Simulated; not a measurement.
# Timings for CH3BSi: r²SCAN, PBE0 and more

CH3BSi (SMILES B=C[SiH]) has 6 atoms, and is taken here as neutral and with spin multiplicity 1. A run at the PBE0/def2-TZVPD level (144 basis functions) needed 1.9 s, on 1 thread of an Arm Neoverse V1.

Neighbour distances include: Si–C 1.90 Å, B–C 1.38 Å, Si–H 1.50 Å, C–H 1.08 Å. Single points, run with an electronic-structure code. Each run used 2 threads of an Intel Xeon at 2.5 GHz (Skylake/Cascade Lake).

| Method | Basis | Energy (hartree) | Wall time | Notes |
| --- | --- | --- | --- | --- |
| r²SCAN-D4 | def2-SVP (61 functions) | −353.93200 | 2.0 s | no search from other starts |
| HF | STO-3G (22 functions) | −348.97553 | 0.32 s |  |

No cost ratio is given, since the runs differ in settings.

Another geometry was used too. Neighbour distances include: Si–C 1.76 Å, B–C 1.41 Å, Si–H 1.50 Å, C–H 1.10 Å. Single point, run with an electronic-structure code. Settings: def2-TZVPD (144 functions); no search from other starts. PBE0 took 1.9 s on 1 thread of an Arm Neoverse V1. Result: energy −353.95626 hartree.

The PBE0/def2-TZVPD run was launched with `dft run input.yaml --threads 1 --pin off --max-ram 2610MiB --events-out events.jsonl --progress --plain --runs-dir runs`.

Each time is the wall time of a single run on a shared host, where other jobs can slow it. The program was a development build of December 2026, and later builds may differ in speed. Unless noted, its times include a search for a lower state from other starts. The results hold for the settings shown, and need not be converged.
